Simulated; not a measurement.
# C30H26S8 at 2 levels of theory: results, times and hardware

C30H26S8 (SMILES Cc1cc(-c2sc(-c3sc(-c4sc(-c5sc(-c6sc(S)cc6C)cc5C)cc4C)cc3C)cc2C)sc1S) has 64 atoms, and is taken here as neutral and with spin multiplicity 3, which need not be its ground state. A run at the PBE0-D4/def2-TZVP level (1382 basis functions) took 55 s, on one NVIDIA H100 GPU and 4 threads of an AMD EPYC 7R13 (Zen 3).

Neighbour distances: C–S 1.75 to 1.76 Å, C–C 1.39 to 1.50 Å, S–H 1.37 Å, C–H 1.10 to 1.11 Å. Single points, run with an electronic-structure code. Settings: def2-TZVP (1382 functions); unrestricted; no search from other starts; density fitting. Each one ran with one NVIDIA H100 GPU and 4 threads of an AMD EPYC 7R13 (Zen 3).

| Method | Energy (hartree) | Wall time | Notes |
| --- | --- | --- | --- |
| PBE-D4 | −4342.14700 | 18 s | started from an earlier run |
| PBE0-D4 | −4342.46332 | 55 s |  |

No ratio is drawn from the two times, since the runs differ in settings.

The PBE0-D4 run was launched with `dft run in.yaml --threads 4 --pin off --events-out ev --progress --plain --max-ram 46080MiB --backend cuda --devices 0, --max-vram 37GiB`.

Times are wall-clock times, each measured once on a host shared with other jobs, which makes it rough. Other jobs may have used the GPU too. The times of the program are those of a development build of December 2026. The results hold for the settings shown, and need not be converged.
